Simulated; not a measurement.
# What PBE and r²SCAN cost for LiZn2GeBr

The system is a crystal of composition LiZn2GeBr. A run at the r²SCAN level (5 atoms, 12×12×4 k mesh) took 45 s, on 1 thread of an AMD EPYC 7R43 (Zen 3).

Starting cell: 5 atoms, space group P3m1, edges of 4.036, 4.036 and 6.836 Å, angles of 90°, 90° and 120°, 19.28 Å³ per atom. Relaxation of cell and atoms, computed with an electronic-structure code. Settings: plane waves to 420 eV with PAW; a 3×3×2 k mesh; no spin polarisation. PBE took 39 s on 1 thread of an AMD EPYC 7R43 (Zen 3). Result: relaxed volume 22.98 Å³/atom, no gap.

Another cell: 5 atoms, space group P3m1, edges of 4.294, 4.294 and 7.245 Å, angles of 90°, 90° and 120°, 23.13 Å³ per atom. Single point with forces and stress, computed with an electronic-structure code. Settings: plane waves to 500 eV with PAW; a 12×12×4 k mesh; no spin polarisation. r²SCAN took 45 s on 1 thread of an AMD EPYC 7R43 (Zen 3). Result: no gap, pressure −1.5 GPa, largest force 0.234 eV/Å.

The r²SCAN run was launched with `dft run input.yaml --threads 1 --pin off --max-ram 2560MiB --backend cpu --events-out ev --progress --plain --runs-dir out`.

Times are wall-clock times, each measured once on a shared host, where other jobs can slow it. The times of the program are those of a development build of December 2026. The 3×3×2 mesh is coarse, and a denser one would cost more. Results belong to these settings; their convergence is not shown here.
